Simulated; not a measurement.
Timings for C6H6BCl: HF and r²SCAN

C6H6BCl (SMILES C=CC1=C(Cl)C=CB1) has 14 atoms, and is taken here as neutral and with spin multiplicity 1. A run at the r²SCAN-D4/def2-SVP level (146 basis functions) took 6.0 s, on 2 threads of an Intel Xeon at 2.5 GHz (Skylake/Cascade Lake).

Neighbour distances include: C–Cl 1.71 Å, C–C 1.33 to 1.48 Å, B–C 1.57 to 1.58 Å, C–H 1.08 Å. Single points, computed with an electronic-structure code. Hardware for each run: 2 threads of an Intel Xeon at 2.5 GHz (Skylake/Cascade Lake).

Method     Basis                     Energy (hartree)  HOMO–LUMO gap (eV)  Wall time  Notes
r²SCAN-D4  def2-SVP (146 functions)  −716.70420        1.45                6.0 s      no search from other starts
HF         STO-3G (50 functions)     −706.76712        –                   1.1 s

No cost ratio is given, since the runs differ in settings.

The r²SCAN-D4/def2-SVP run was launched with:
    dft run input.yaml --threads 2 --pin off --max-ram 5220MiB --events-out events.jsonl --progress --plain --runs-dir runs

Times are wall-clock times, each measured once on a shared host, where other jobs can slow it. The times of the program are those of a development build of December 2026. Unless noted, its times include a search for a lower state from other starts. The results hold for the settings shown, and need not be converged.
